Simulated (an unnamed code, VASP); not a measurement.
# SiO2 at 6 levels of theory: results, times and hardware

The system is a periodic cell of composition SiO2. A run at the HSE06 level (36 atoms, 1×1×1 shifted k mesh) finished in 12 s in the unnamed code, on 8 threads of an Intel Xeon Platinum 8559C (Emerald Rapids).

Cell: 36 atoms, space group P3_221, edges of 7.454, 7.454 and 10.042 Å, angles of 70.3°, 70.3° and 71.4°, 13.36 Å³ per atom. Single points with forces, computed with the unnamed code. Settings: no spin polarisation.

| Method | Basis | k mesh | Gap (eV) | Pressure (GPa) | Largest force (eV/Å) | Wall time | Hardware | Notes |
| --- | --- | --- | --- | --- | --- | --- | --- | --- |
| LDA | PAW (an earlier set), 420 eV | 1×1×1 shifted | 5.96 | −6.8 | 0.318 | 1.4 s | 8 threads, Intel Xeon Platinum 8559C (Emerald Rapids) | also stress |
| PBE | PAW (an earlier set), 420 eV | 1×1×1 shifted | 6.19 | – | 0.007 | 0.98 s | 8 threads, Intel Xeon Platinum 8559C (Emerald Rapids) |  |
| r²SCAN | PAW (an earlier set), 500 eV | 1×1×1 shifted | 6.84 | −5.2 | 0.267 | 2.6 s | 8 threads, Intel Xeon Platinum 8559C (Emerald Rapids) | also stress |
| HSE06 | PAW (an earlier set), 420 eV | 1×1×1 shifted | 8.04 | −5.1 | 0.329 | 12 s | 8 threads, Intel Xeon Platinum 8559C (Emerald Rapids) | also stress |
| HSE06 | PAW (an earlier set), 420 eV | 1×1×1 shifted | 8.04 | −5.1 | 0.329 | 56 s | 1 × NVIDIA H100 + 2 threads, AMD EPYC 7R13 (Zen 3) | also stress |
| PBE0 | PAW (an earlier set), 420 eV | 1×1×1 | 8.45 | −5.4 | 0.402 | 7.0 s | 8 threads, Intel Xeon 6975P-C (Granite Rapids) | also stress |

At the same numerical settings on the same kind of machine, HSE06 (CPU) took about 8.7 times as long as LDA. No ratio to LDA is drawn for r²SCAN, HSE06 (GPU) or PBE0, since the runs differ in hardware or settings. From PBE to HSE06 (CPU) the gap goes from 6.19 to 8.04 eV.

The cell is the same as above. Single points with forces and stress, computed with VASP 6.6.1. Settings: no spin polarisation. Hardware for each run: 1 MPI rank on an AMD EPYC (Zen 5).

| Method | Basis | k mesh | Gap (eV) | Pressure (GPa) | Largest force (eV/Å) | Notes |
| --- | --- | --- | --- | --- | --- | --- |
| PBE | PAW (O, Si), 700 eV | 1×1×1 shifted | 6.19 | −0.2 | 0.027 | symmetry off |
| r²SCAN | PAW (O, Si), 770 eV | 1×1×1 shifted | 6.84 | −5.2 | 0.280 | symmetry off |
| r²SCANh | PAW (O, Si), 580 eV | 1×1×1 | 7.43 | −6.9 | 0.433 | PRECFOCK = Fast |

The HSE06 (CPU) run was launched with `dft run input.yaml --threads 8 --pin off --max-ram 19783MiB --backend cpu --events-out ev --progress --plain --runs-dir out`.

Each time is the wall time of a single run on a shared host, where other jobs can slow it. Other jobs may have used the GPU too. The unnamed code was a development build of December 2026, and later builds may differ in speed. Gaps are read on the k mesh, which can miss the band edges. The 1×1×1 mesh is coarse, and a denser one would cost more. Results belong to these settings; their convergence is not shown here.
